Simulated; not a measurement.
How long does RPA@PBE take for MnO2?

MnO2 has 3 atoms, and is taken here with a charge of −1 and with spin multiplicity 3, which need not be its ground state. A run at the RPA@PBE/def2-TZVPD level (128 basis functions) took 4.3 s, on 4 threads of an Arm Neoverse N1, building on an earlier run.

Neighbour distances: Mn–O 1.61 Å. Single points, computed with an electronic-structure code. Settings: def2-TZVPD (128 functions); unrestricted; no search from other starts; started from an earlier run. Each run used 4 threads of an Arm Neoverse N1.

Method     Energy (hartree)  Correlation energy (hartree)  Wall time  Notes
PBE-D4     −1301.21283       –                             4.1 s
r²SCAN-D4  −1301.47615       –                             14 s
HF         −1299.44254       –                             5.0 s
B3LYP-D4   −1301.57861       –                             10 s
HSE06-D4   −1301.13925       –                             8.5 s
ωB97M-V    −1301.41405       –                             41 s
MP2        −1300.36957       −0.92702                      9.0 s      7 frozen orbitals
RPA@PBE    −1300.85817       −1.58687                      4.3 s      7 frozen orbitals

No ratio to PBE-D4 is drawn for the higher levels, because of a start from an earlier run. The highest filled level lies above zero in at least one run, where the extra charge is then held only by the finite basis. ⟨S²⟩ of the unrestricted determinant reaches 3.84, against 2.00 for a pure spin state.

The RPA@PBE run was launched with:
    dft run in.yaml --threads 4 --pin off --events-out ev --progress --plain --max-ram 3916MiB

Times are wall-clock times, each measured once on a shared host, where other jobs can slow it. The program was a development build of December 2026, and later builds may differ in speed. The results hold for the settings shown, and need not be converged.
